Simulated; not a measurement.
How long does HSE06 take for Be15ZnSe16?

The system is a periodic cell of composition Be15ZnSe16. A run at the HSE06+SOC level (128 atoms, 1×1×1 k mesh) took 19 min, on one NVIDIA GB200 GPU and 8 threads of an Arm Neoverse V2.

Cell: 128 atoms, space group P1, edges of 14.597 Å, angles of 60°, 17.18 Å³ per atom. Single point with forces, populations and analysis of states, run with an electronic-structure code. Settings: plane waves to 420 eV with PAW; a 1×1×1 k mesh; noncollinear spin. HSE06+SOC took 19 min on one NVIDIA GB200 GPU and 8 threads of an Arm Neoverse V2. Result: gap 3.30 eV, largest force 0.164 eV/Å.

Starting cell: 128 atoms, space group P1, edges of 14.592 Å, angles of 60°, 17.16 Å³ per atom. Relaxation of the atoms and part of the cell, computed with an electronic-structure code. Further output: populations. Settings: plane waves to 420 eV with PAW; a 1×1×1 shifted k mesh; no spin polarisation. PBEsol took 7.6 s on one NVIDIA GB200 GPU and 8 threads of an Arm Neoverse V2. Result: relaxed volume 17.18 Å³/atom, gap 3.21 eV.

The HSE06+SOC run was launched with:
    dft run in.yaml --threads 8 --pin off --max-ram 118750MiB --runs-dir r --events-out ev --progress --plain --backend cuda --devices 0, --max-vram 170GiB

Times are wall-clock times, each measured once on a shared host, where other jobs can slow it. Other jobs may have used the GPU too. The times of the program are those of a development build of December 2026. With spin, its times can include a search for a lower state. Gaps are read on the k mesh, which can miss the band edges. The results hold for the settings shown, and need not be converged.
